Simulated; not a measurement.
# C7H3NO5W at 6 levels of theory: results, times and hardware

C7H3NO5W has 17 atoms, and is taken here as neutral and with spin multiplicity 1. A run at the RPA@PBE/def2-SVP level (229 basis functions) finished in 18 s, on 4 threads of an Arm Neoverse V2, building on an earlier run. Every run below took under a minute.

Neighbour distances: W–C 2.05 to 2.13 Å, C–O 1.15 Å, C–N 1.18 to 1.41 Å, C–H 1.10 Å. Single points, computed with an electronic-structure code. Settings: no search from other starts; core potential; started from an earlier run. Hardware for each run: 4 threads of an Arm Neoverse V2.
- PBE-D4 (def2-SVP, 229 functions): 6.0 s; energy −765.43187 hartree, HOMO–LUMO gap 3.29 eV
- r²SCAN-D4 (def2-TZVP, 461 functions): 23 s; energy −766.63450 hartree, HOMO–LUMO gap 3.49 eV
- B3LYP-D4 (def2-TZVP, 461 functions): 26 s; energy −766.99182 hartree, HOMO–LUMO gap 4.48 eV
- PBE0-D4 (def2-SVP, 229 functions): 10 s; energy −765.33334 hartree, HOMO–LUMO gap 4.93 eV
- MP2 (def2-SVP, 229 functions; 13 frozen orbitals): 8.0 s; energy −763.86211 hartree, correlation energy −2.36190 hartree
- RPA@PBE (def2-SVP, 229 functions; 13 frozen orbitals): 18 s; energy −764.72839 hartree, correlation energy −3.38531 hartree

No ratio to PBE-D4/def2-SVP is drawn for the higher levels, because of different settings or a start from an earlier run.

The RPA@PBE/def2-SVP run was launched with `dft run in.yaml --threads 4 --pin off --events-out ev --progress --plain --max-ram 6963MiB`.

Times are wall-clock times, each measured once on a host shared with other jobs, which makes it rough. The program was a development build of December 2026, and later builds may differ in speed. Results belong to these settings; their convergence is not shown here.
